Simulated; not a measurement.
# What HF and r²SCAN cost for CH2AlGaO

CH2AlGaO has 6 atoms, and is taken here as neutral and with spin multiplicity 1. A run at the r²SCAN-D4/def2-SVP level (88 basis functions) needed 1.5 s, on 2 threads of an Arm Neoverse V1.

Neighbour distances: Ga–C 2.19 Å, Al–O 1.57 Å, Al–C 1.99 Å, C–H 1.12 Å. Single points, run with an electronic-structure code. Hardware for each run: 2 threads of an Arm Neoverse V1.

| Method | Basis | Energy (hartree) | Wall time | Notes |
| --- | --- | --- | --- | --- |
| r²SCAN-D4 | def2-SVP (88 functions) | −2281.28381 | 1.5 s | no search from other starts |
| HF | STO-3G (39 functions) | −2252.14882 | 1.1 s |  |

No cost ratio is given, since the runs differ in settings.

The r²SCAN-D4/def2-SVP run was launched with `dft run input.yaml --threads 2 --pin off --max-ram 4350MiB --events-out events.jsonl --progress --plain --runs-dir runs`.

Times are wall-clock times, each measured once on a shared host, where other jobs can slow it. The times of the program are those of a development build of December 2026. Unless noted, its times include a search for a lower state from other starts. The results hold for the settings shown, and need not be converged.
